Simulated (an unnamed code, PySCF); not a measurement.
# C4H7 at 2 levels of theory: results, times and hardware

C4H7 has 11 atoms, and is taken here with a charge of −1 and with spin multiplicity 3, which need not be its ground state. A run at the ωB97X-D3(BJ)/ma-def2-TZVP level (182 basis functions) finished in 25 s in PySCF, on 1 thread of an Arm Neoverse V1.

Neighbour distances: C–C 1.39 to 1.51 Å, C–H 1.09 to 1.10 Å. Single point, run with PySCF 2.14.0 (with in-house routines). Settings: ma-def2-TZVP (182 functions); unrestricted; density fitting. ωB97X-D3(BJ) took 25 s on 1 thread of an Arm Neoverse V1. Result: energy −156.65480 hartree.

The highest filled level lies above zero in at least one run, where the extra charge is then held only by the finite basis.

Another geometry was used too. Neighbour distances: C–C 1.38 to 1.52 Å, C–H 1.08 to 1.09 Å. Single point, computed with the unnamed code. Settings: def2-SVPD (136 functions); unrestricted; no search from other starts; r²SCAN-D4. Result: energy −156.29741 hartree.

The r²SCAN-D4/def2-SVPD run was launched with `dft run input.yaml --threads 2 --pin off --max-ram 4350MiB --events-out events.jsonl --progress --plain --runs-dir runs`.

Each time is the wall time of a single run on a host shared with other jobs, which makes it rough. The unnamed code was a development build of December 2026. Results belong to these settings; their convergence is not shown here.
